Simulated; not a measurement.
What PBE and CCSD(T) cost for CH8OSi

CH8OSi (SMILES CO[SiH3].[H][H]) has 11 atoms, and is taken here as neutral and with spin multiplicity 1. A run at the CCSD(T)/def2-TZVPPD level (261 basis functions) took 81 s, on 4 threads of an Arm Neoverse V2. Every run below took under five minutes.

Neighbour distances include: Si–O 1.64 Å, C–O 1.41 Å, Si–H 1.48 to 1.49 Å, C–H 1.09 to 1.10 Å. No bond of normal length joins H2 and CH6OSi, which come within 2.86 Å. Single points, computed with an electronic-structure code. Each one ran with 4 threads of an Arm Neoverse V2.

Method     Basis                        Energy (hartree)  Correlation energy (hartree)  HOMO–LUMO gap (eV)  Wall time  Notes
BLYP-D4    def2-TZVPPD (261 functions)  −407.64466        –                             –                   1.9 s
PBE-D4     def2-TZVPPD (261 functions)  −407.38136        –                             –                   1.6 s
B97M-V     def2-TZVPPD (261 functions)  −407.58320        –                             –                   7.0 s
r²SCAN-D4  def2-TZVPPD (261 functions)  −407.58790        –                             –                   3.1 s
HF         STO-3G (27 functions)        −401.46035        –                             –                   0.10 s
B3LYP-D4   def2-TZVPPD (261 functions)  −407.72774        –                             –                   2.3 s
PBE0-D4    def2-TZVPPD (261 functions)  −407.42306        –                             8.27                2.0 s
ωB97M-V    def2-TZVPPD (261 functions)  −407.59100        –                             –                   6.5 s
B2PLYP     def2-TZVPPD (261 functions)  −407.46907        –                             –                   4.1 s      7 frozen orbitals
MP2        def2-QZVPPD (469 functions)  −407.00994        −0.61903                      –                   15 s       7 frozen orbitals
CCSD(T)    def2-TZVPPD (261 functions)  −407.01983        −0.64418                      –                   81 s       7 frozen orbitals

With matching settings and hardware, ωB97M-V/def2-TZVPPD took about 3.9 times as long as PBE-D4/def2-TZVPPD, B2PLYP/def2-TZVPPD about 2.5 times and CCSD(T)/def2-TZVPPD about 49 times. No ratio to PBE-D4/def2-TZVPPD is drawn for MP2/def2-QZVPPD, since the runs differ in settings.

The CCSD(T)/def2-TZVPPD run was launched with:
    dft run in.yaml --threads 4 --pin off --events-out ev --progress --plain --max-ram 9574MiB

Each time is the wall time of a single run on a host shared with other jobs, which makes it rough. The program was a development build of December 2026, and later builds may differ in speed. Unless noted, its times include a search for a lower state from other starts. The results hold for the settings shown, and need not be converged.
